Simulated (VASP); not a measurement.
# How long does r²SCAN take for CeGeSe?

The system is a crystal of composition CeGeSe. A run at the r²SCAN level (6 atoms, 5×5×2 k mesh) took 9.1 min in VASP, with 1 MPI rank on an Intel Xeon Platinum 8488C (Sapphire Rapids). Every run below took under ten minutes.

Cell: 6 atoms, space group P4/nmm, edges of 3.920, 3.920 and 8.711 Å, angles of 90°, 22.31 Å³ per atom. Single points with forces and stress, computed with VASP 6.6.1. Settings: a 5×5×2 k mesh; no spin polarisation. Each one ran with 1 MPI rank on an Intel Xeon Platinum 8488C (Sapphire Rapids).

| Method | Basis | Gap (eV) | Pressure (GPa) | Largest force (eV/Å) | Wall time |
| --- | --- | --- | --- | --- | --- |
| LDA | PAW (Ce, Ge_d, Se), 500 eV | none | −1.0 | 1.070 | 3.0 min |
| r²SCAN | PAW (Ce, Ge_d, Se), 800 eV | none | 4.3 | 1.015 | 9.1 min |

No ratio is drawn from the two times, since the runs differ in settings. The forces show that the atoms are well away from equilibrium. The time of r²SCAN includes a first step with PBE, which took 2.4 min.

Each step of the r²SCAN run was launched with `mpirun -np 1 vasp_std > vasp.out`.

Times are wall-clock times, each measured once on a host shared with other jobs, which makes it rough. The results hold for the settings shown, and need not be converged.
